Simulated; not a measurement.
HfBr2Cl2: results and run times by method

HfBr2Cl2 (SMILES [Cl][Hf]([Cl])([Br])[Br]) has 5 atoms, and is taken here as neutral and with spin multiplicity 1. A run at the CCSD(T)/def2-TZVPP level (236 basis functions) finished in 52 s, on 4 threads of an Arm Neoverse V1. Every run below took under a minute.

Neighbour distances: Hf–Br 2.47 Å, Hf–Cl 2.31 Å. Single points, run with an electronic-structure code. Settings: core potential. Hardware for each run: 4 threads of an Arm Neoverse V1.

Method     Basis                       Energy (hartree)  Correlation energy (hartree)  HOMO–LUMO gap (eV)  Dipole (D)  Wall time  Notes
LDA        def2-TZVPP (236 functions)  −6106.89720       –                             4.65                –           1.7 s
BLYP-D4    def2-TZVPP (236 functions)  −6117.12809       –                             4.69                –           3.5 s
B97M-V     def2-TZVPP (236 functions)  −6115.94223       –                             5.36                –           14 s
r²SCAN-D4  def2-TZVPP (236 functions)  −6117.03370       –                             5.23                0.08        9.5 s      also forces
HSE06-D4   def2-TZVPP (236 functions)  −6116.18124       –                             5.98                –           7.0 s
LC-ωPBE    def2-TZVPP (236 functions)  −6116.13849       –                             11.58               –           4.5 s
PBE0-D4    def2-TZVPP (236 functions)  −6116.18867       –                             6.75                –           7.0 s
PBE-QIDH   def2-TZVPP (236 functions)  −6115.32284       –                             –                   –           11 s       28 frozen orbitals
MP2        def2-QZVPP (399 functions)  −6113.77229       −1.96071                      –                   –           24 s       28 frozen orbitals
RPA@PBE    def2-TZVPP (236 functions)  −6113.47515       −1.87099                      –                   –           9.0 s      28 frozen orbitals
CCSD(T)    def2-TZVPP (236 functions)  −6113.00415       −1.31700                      –                   –           52 s       28 frozen orbitals

At the same numerical settings on the same kind of machine, PBE-QIDH/def2-TZVPP took about 6.2 times as long as LDA/def2-TZVPP, RPA@PBE/def2-TZVPP about 5.3 times and CCSD(T)/def2-TZVPP about 31 times. No ratio to LDA/def2-TZVPP is drawn for r²SCAN-D4/def2-TZVPP or MP2/def2-QZVPP, since the runs differ in settings.

The CCSD(T)/def2-TZVPP run was launched with:
    dft run in.yaml --threads 4 --pin off --events-out ev --progress --plain --max-ram 11315MiB

Each time is the wall time of a single run on a shared host, where other jobs can slow it. The times of the program are those of a development build of December 2026. Unless noted, its times include a search for a lower state from other starts. The results hold for the settings shown, and need not be converged.
